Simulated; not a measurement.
# What PBE and r²SCAN cost for RhAuCd2

The system is a crystal of composition RhAuCd2. A relaxation of cell and atoms at the r²SCAN level (4 atoms, 12×12×12 k mesh) needed 1.7 min, on 1 thread of an Arm Neoverse V2. Every run below took under five minutes.

Starting cell: 4 atoms, space group Fm-3m, edges of 4.625 Å, angles of 60°, 17.49 Å³ per atom. Relaxations of cell and atoms, run with an electronic-structure code. Settings: a 12×12×12 k mesh; no spin polarisation. Each one ran with 1 thread of an Arm Neoverse V2.

| Method | Basis | Relaxed volume (Å³/atom) | Gap (eV) | Wall time |
| --- | --- | --- | --- | --- |
| PBE | PAW, 420 eV | 17.90 | none | 53 s |
| r²SCAN | PAW, 500 eV | 17.35 | none | 1.7 min |

No cost ratio is given, since the runs differ in settings.

The r²SCAN run was launched with `dft run input.yaml --threads 1 --pin off --max-ram 2560MiB --backend cpu --events-out ev --progress --plain --runs-dir out`.

Each time is the wall time of a single run on a host shared with other jobs, which makes it rough. The program was a development build of December 2026, and later builds may differ in speed. The results hold for the settings shown, and need not be converged.
